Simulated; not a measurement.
What r²SCAN and CCSD(T) cost for CH4SeSi2

CH4SeSi2 (SMILES C[SiH]=[Si]=[Se]) has 8 atoms, and is taken here as neutral and with spin multiplicity 1. A run at the CCSD(T)/def2-SVP level (102 basis functions) took 13 s, on 1 thread of an Intel Xeon Platinum 8375C (Ice Lake).

Neighbour distances include: Si–Se 2.09 Å, Si–Si 2.33 Å, Si–C 1.92 Å, Si–H 1.51 Å. Single points, run with an electronic-structure code. Each run used 1 thread of an Intel Xeon Platinum 8375C (Ice Lake).

Method   Basis                       Energy (hartree)  Correlation energy (hartree)  Wall time  Notes
MP2      def2-TZVPP (219 functions)  −3018.56792       −0.66998                      13 s       20 frozen orbitals
CCSD(T)  def2-SVP (102 functions)    −3017.97990       −0.62552                      13 s       20 frozen orbitals

No ratio is drawn from the two times, since the runs differ in settings.

Another geometry was used too. Neighbour distances include: Si–Se 2.13 Å, Si–Si 2.25 Å, Si–C 1.91 Å, Si–H 1.49 Å. Single point, computed with an electronic-structure code. Settings: def2-SVP (102 functions); no search from other starts. r²SCAN-D4 took 2.5 s on 1 thread of an Intel Xeon Platinum 8375C (Ice Lake). Result: energy −3020.44123 hartree.

The CCSD(T)/def2-SVP run was launched with:
    dft run input.yaml --threads 1 --pin off --max-ram 2610MiB --events-out events.jsonl --progress --plain --runs-dir runs

Times are wall-clock times, each measured once on a host shared with other jobs, which makes it rough. The program was a development build of December 2026, and later builds may differ in speed. Unless noted, its times include a search for a lower state from other starts. Results belong to these settings; their convergence is not shown here.
